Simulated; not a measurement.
# Cs2Cl2 at 4 levels of theory: results, times and hardware

Cs2Cl2 has 4 atoms, and is taken here with a charge of +1 and with spin multiplicity 2. A run at the CCSD(T)/def2-TZVPP level (156 basis functions) finished in 2.2 min, on 4 threads of an Arm Neoverse V1, building on an earlier run.

Neighbour distances: Cs–Cs 4.61 Å, Cs–Cl 3.16 Å. Single points, run with an electronic-structure code. Settings: unrestricted; no search from other starts; core potential; started from an earlier run. Each one ran with 4 threads of an Arm Neoverse V1.

| Method | Basis | Energy (hartree) | Correlation energy (hartree) | Wall time | Notes |
| --- | --- | --- | --- | --- | --- |
| PBE-D4 | def2-TZVP (132 functions) | −960.30121 | – | 8.0 s |  |
| r²SCAN-D4 | def2-TZVP (132 functions) | −960.62336 | – | 21 s |  |
| PBE0-D4 | def2-TZVP (132 functions) | −960.34883 | – | 17 s |  |
| CCSD(T) | def2-TZVPP (156 functions) | −959.40107 | −0.72315 | 2.2 min | 10 frozen orbitals |

No ratio to PBE-D4/def2-TZVP is drawn for r²SCAN-D4/def2-TZVP, PBE0-D4/def2-TZVP or CCSD(T)/def2-TZVPP, because of different settings or a start from an earlier run.

The CCSD(T)/def2-TZVPP run was launched with `dft run in.yaml --threads 4 --pin off --events-out ev --progress --plain --max-ram 3916MiB`.

Times are wall-clock times, each measured once on a shared host, where other jobs can slow it. The times of the program are those of a development build of December 2026. The results hold for the settings shown, and need not be converged.
